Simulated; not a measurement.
# What LDA and CCSD(T) cost for C2H4BFO

C2H4BFO (SMILES OC=CBF) has 9 atoms, and is taken here as neutral and with spin multiplicity 1. A run at the CCSD(T)/def2-TZVPP level (211 basis functions) finished in 97 s, on 2 threads of an Arm Neoverse V2. Every run below took under five minutes.

Neighbour distances include: C–O 1.33 Å, B–F 1.33 Å, C–C 1.34 Å, B–C 1.52 Å. Single points, run with an electronic-structure code. Each one ran with 2 threads of an Arm Neoverse V2.

| Method | Basis | Energy (hartree) | Correlation energy (hartree) | HOMO–LUMO gap (eV) | Dipole (D) | Wall time | Notes |
| --- | --- | --- | --- | --- | --- | --- | --- |
| LDA | def2-TZVPP (211 functions) | −276.51122 | – | 4.41 | – | 1.1 s |  |
| revPBE-D4 | def2-TZVPP (211 functions) | −278.62247 | – | 4.50 | – | 2.0 s |  |
| B97M-V | def2-TZVPP (211 functions) | −278.64897 | – | 5.00 | – | 8.5 s |  |
| r²SCAN-D4 | def2-TZVPP (211 functions) | −278.55283 | – | 4.93 | 2.48 | 4.4 s | also forces |
| HSE06-D4 | def2-TZVPP (211 functions) | −278.37658 | – | 5.80 | – | 2.6 s |  |
| PBE0-D4 | def2-TZVPP (211 functions) | −278.39042 | – | 6.59 | – | 2.4 s |  |
| r²SCANh-D4 | def2-TZVPP (211 functions) | −278.53829 | – | 5.72 | – | 4.4 s |  |
| B2PLYP | def2-TZVPP (211 functions) | −278.49838 | – | – | – | 4.5 s | 5 frozen orbitals |
| MP2 | def2-QZVPP (405 functions) | −278.19800 | −0.97045 | – | – | 17 s | 5 frozen orbitals |
| RPA@PBE | def2-TZVPP (211 functions) | −278.58219 | −1.42387 | – | – | 4.9 s | 5 frozen orbitals |
| CCSD(T) | def2-TZVPP (211 functions) | −278.17428 | −0.95930 | – | – | 97 s | 5 frozen orbitals |

On like hardware and at like settings, B2PLYP/def2-TZVPP took about 4.1 times as long as LDA/def2-TZVPP, RPA@PBE/def2-TZVPP about 4.5 times and CCSD(T)/def2-TZVPP about 88 times. No ratio to LDA/def2-TZVPP is drawn for r²SCAN-D4/def2-TZVPP or MP2/def2-QZVPP, since the runs differ in settings.

The CCSD(T)/def2-TZVPP run was launched with `dft run in.yaml --threads 2 --pin off --events-out ev --progress --plain --max-ram 4352MiB`.

Each time is the wall time of a single run on a host shared with other jobs, which makes it rough. The program was a development build of December 2026, and later builds may differ in speed. Unless noted, its times include a search for a lower state from other starts. Results belong to these settings; their convergence is not shown here.
